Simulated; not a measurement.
# Timings for CHGeSi: PBE, CCSDT(Q) and more

CHGeSi has 4 atoms, and is taken here with a charge of +1 and with spin multiplicity 3, which need not be its ground state. A run at the CCSDT(Q)/cc-pVDZ level (64 basis functions) finished in 3.5 min, on 1 thread of an Arm Neoverse V1. Every run below took under five minutes.

Neighbour distances: Ge–Si 2.33 Å, Ge–C 1.90 Å, Si–H 1.54 Å. Single points, run with an electronic-structure code. Settings: cc-pVDZ (64 functions). Each run used 1 thread of an Arm Neoverse V1.

| Method | Energy (hartree) | Correlation energy (hartree) | Wall time | Notes |
| --- | --- | --- | --- | --- |
| PBE | −2404.11326 | – | 24 s | unrestricted |
| r²SCAN | −2404.55954 | – | 82 s | unrestricted |
| HF | −2402.24257 | – | 14 s | unrestricted |
| B3LYP | −2404.68262 | – | 14 s | unrestricted |
| PBE0 | −2404.18070 | – | 10 s | unrestricted |
| ωB97M-V | −2404.46701 | – | 32 s | unrestricted |
| B2PLYP | −2404.03007 | – | 25 s | 20 frozen orbitals; unrestricted |
| MP2 | −2402.42610 | −0.22248 | 16 s | 20 frozen orbitals; restricted open-shell |
| RPA@PBE | −2402.62639 | −0.46286 | 25 s | 20 frozen orbitals; unrestricted |
| SC-NEVPT2(10,10) | −2402.45805 | – | 59 s | frozen core; restricted open-shell |
| CCSD(T) | −2402.50072 | −0.25816 | 76 s | 20 frozen orbitals; unrestricted |
| CCSDT(Q) | −2402.50871 | −0.26614 | 3.5 min | 20 frozen orbitals; unrestricted |

No ratio to PBE is drawn for the higher levels, because of different settings or searches for a lower state. ⟨S²⟩ of the unrestricted determinant reaches 2.94, against 2.00 for a pure spin state. CCSDT(Q) lies 7.99 millihartree below CCSD(T). The T1 diagnostic reaches 0.082, so coupled cluster is less dependable here than usual.

The CCSDT(Q) run was launched with `dft run in.yaml --threads 1 --pin off --events-out ev --progress --plain --max-ram 2393MiB`.

Each time is the wall time of a single run on a host shared with other jobs, which makes it rough. The times of the program are those of a development build of December 2026. Unless noted, its times include a search for a lower state from other starts. Results belong to these settings; their convergence is not shown here.
